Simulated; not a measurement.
The cost of calculations on Ga3H5

Ga3H5 has 8 atoms, and is taken here as neutral and with spin multiplicity 1. A run at the CCSD(T)/def2-TZVP level (174 basis functions) took 40 s, on 4 threads of an Arm Neoverse V2, building on an earlier run. Every run below took under a minute.

Neighbour distances: Ga–Ga 2.45 to 2.63 Å, Ga–H 1.57 to 1.80 Å. Single points, computed with an electronic-structure code. Settings: def2-TZVP (174 functions); no search from other starts; started from an earlier run. Each run used 4 threads of an Arm Neoverse V2.

Method     Energy (hartree)  Correlation energy (hartree)  HOMO–LUMO gap (eV)  Dipole (D)  Wall time  Notes
PBE-D4     −5776.65829       –                             2.47                1.00        2.1 s      also forces
r²SCAN-D4  −5777.50458       –                             2.86                –           4.0 s
HSE06-D4   −5776.77543       –                             3.33                –           3.0 s
LC-ωPBE    −5776.77892       –                             8.40                –           2.5 s
PBE0-D4    −5776.77807       –                             4.08                –           3.7 s
CCSD(T)    −5773.34746       −0.74178                      –                   –           40 s       27 frozen orbitals

No ratio to PBE-D4 is drawn for the higher levels, since the runs differ in settings.

The CCSD(T) run was launched with:
    dft run in.yaml --threads 4 --pin off --events-out ev --progress --plain --max-ram 3916MiB

Times are wall-clock times, each measured once on a shared host, where other jobs can slow it. The times of the program are those of a development build of December 2026. Results belong to these settings; their convergence is not shown here.
